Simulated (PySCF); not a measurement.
# Timings for C7H5F3O: ωB97X-D and PBE0

C7H5F3O (SMILES Oc1cccc(C(F)(F)F)c1) has 16 atoms, and is taken here as neutral and with spin multiplicity 1. An NMR calculation at the PBE0/pcSseg-1 level (212 basis functions) took 36 s in PySCF, on 2 threads of an AMD EPYC 7R43 (Zen 3). Every run below took under five minutes.

Neighbour distances include: C–F 1.34 Å, C–O 1.35 Å, C–C 1.39 to 1.50 Å, O–H 0.96 Å. NMR calculations, computed with PySCF 2.14.0 (with in-house routines). Settings: density fitting. Each run used 2 threads of an AMD EPYC 7R43 (Zen 3).
- PBE0 (pcSseg-1, 212 functions; also field gradients and fields on a grid): 36 s; mean C shielding 52.3 ppm, mean H shielding 24.67 ppm, HOMO–LUMO gap 6.05 eV
- ωB97X-D (pcSseg-2, 466 functions): 2.1 min; mean C shielding 46.0 ppm, mean H shielding 24.64 ppm, HOMO–LUMO gap 9.49 eV

No ratio is drawn from the two times, since the runs differ in settings.

Each time is the wall time of a single run on a shared host, where other jobs can slow it. The results hold for the settings shown, and need not be converged.
